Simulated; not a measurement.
# How long does CCSD(T) take for CH7BrGe?

CH7BrGe has 10 atoms, and is taken here as neutral and with spin multiplicity 1. A run at the CCSD(T)/def2-TZVPP level (225 basis functions) finished in 1.9 min, on 8 threads of an Arm Neoverse V1. Every run below took under five minutes.

Neighbour distances: Ge–Br 2.94 Å, Ge–C 2.25 Å, Ge–H 1.52 to 1.55 Å, C–H 1.09 to 1.23 Å. The geometry comes from a search for a transition state. Single points, run with an electronic-structure code. Each run used 8 threads of an Arm Neoverse V1.

| Method | Basis | Energy (hartree) | Correlation energy (hartree) | HOMO–LUMO gap (eV) | Wall time | Notes |
| --- | --- | --- | --- | --- | --- | --- |
| LDA | def2-TZVPP (225 functions) | −4686.28195 | – | – | 0.90 s |  |
| PBE-D4 | def2-TZVPP (225 functions) | −4692.66318 | – | – | 1.4 s |  |
| B97M-V | def2-TZVPP (225 functions) | −4692.57698 | – | – | 5.5 s |  |
| r²SCAN-D4 | def2-TZVPP (225 functions) | −4693.37738 | – | – | 2.7 s |  |
| HF | STO-3G (48 functions) | −4637.72979 | – | – | 0.20 s |  |
| B3LYP-D4 | def2-TZVPP (225 functions) | −4693.52112 | – | – | 1.8 s |  |
| PBE0-D4 | def2-TZVPP (225 functions) | −4692.81731 | – | 5.04 | 2.1 s |  |
| ωB97M-V | def2-TZVPP (225 functions) | −4693.11695 | – | – | 5.5 s |  |
| B2PLYP | def2-TZVPP (225 functions) | −4692.62313 | – | – | 3.8 s | 19 frozen orbitals |
| MP2 | def2-QZVPP (445 functions) | −4691.11028 | −1.35454 | – | 15 s | 19 frozen orbitals |
| RPA@PBE | def2-TZVPP (225 functions) | −4690.83212 | −1.23095 | – | 3.2 s | 19 frozen orbitals |
| CCSD(T) | def2-TZVPP (225 functions) | −4690.48155 | −0.82013 | – | 1.9 min | 19 frozen orbitals |

At the same numerical settings on the same kind of machine, B2PLYP/def2-TZVPP took about 2.8 times as long as PBE-D4/def2-TZVPP, RPA@PBE/def2-TZVPP about 2.4 times and CCSD(T)/def2-TZVPP about 82 times. No ratio to PBE-D4/def2-TZVPP is drawn for MP2/def2-QZVPP, since the runs differ in settings.

The CCSD(T)/def2-TZVPP run was launched with `dft run in.yaml --threads 8 --pin off --events-out ev --progress --plain --max-ram 19148MiB`.

Times are wall-clock times, each measured once on a host shared with other jobs, which makes it rough. The times of the program are those of a development build of December 2026. Unless noted, its times include a search for a lower state from other starts. The results hold for the settings shown, and need not be converged.
